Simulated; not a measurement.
# C5H8O at 2 levels of theory: results, times and hardware

C5H8O (SMILES CC1(C=O)CC1) has 14 atoms, and is taken here as neutral and with spin multiplicity 3, which need not be its ground state. A run at the PBE0/def2-SVPD level (187 basis functions) took 17 s, on 2 threads of an Intel Xeon at 2.5 GHz (Skylake/Cascade Lake). Every run below took under a minute.

Neighbour distances: C–O 1.22 Å, C–C 1.49 to 1.53 Å, C–H 1.10 to 1.14 Å. Single point, computed with an electronic-structure code. Settings: def2-SVPD (187 functions); unrestricted. PBE0 took 17 s on 2 threads of an Intel Xeon at 2.5 GHz (Skylake/Cascade Lake). Result: energy −269.90430 hartree.

Another geometry was used too. Neighbour distances: C–O 1.20 Å, C–C 1.47 to 1.52 Å, C–H 1.08 to 1.11 Å. Single point, run with an electronic-structure code. Settings: def2-SVP (124 functions); unrestricted; no search from other starts. r²SCAN-D4 took 7.5 s on 2 threads of an Intel Xeon at 2.5 GHz (Skylake/Cascade Lake). Result: energy −270.04228 hartree.

The PBE0/def2-SVPD run was launched with `dft run input.yaml --threads 2 --pin off --max-ram 5220MiB --events-out events.jsonl --progress --plain --runs-dir runs`.

Times are wall-clock times, each measured once on a shared host, where other jobs can slow it. The times of the program are those of a development build of December 2026. Unless noted, its times include a search for a lower state from other starts. The results hold for the settings shown, and need not be converged.
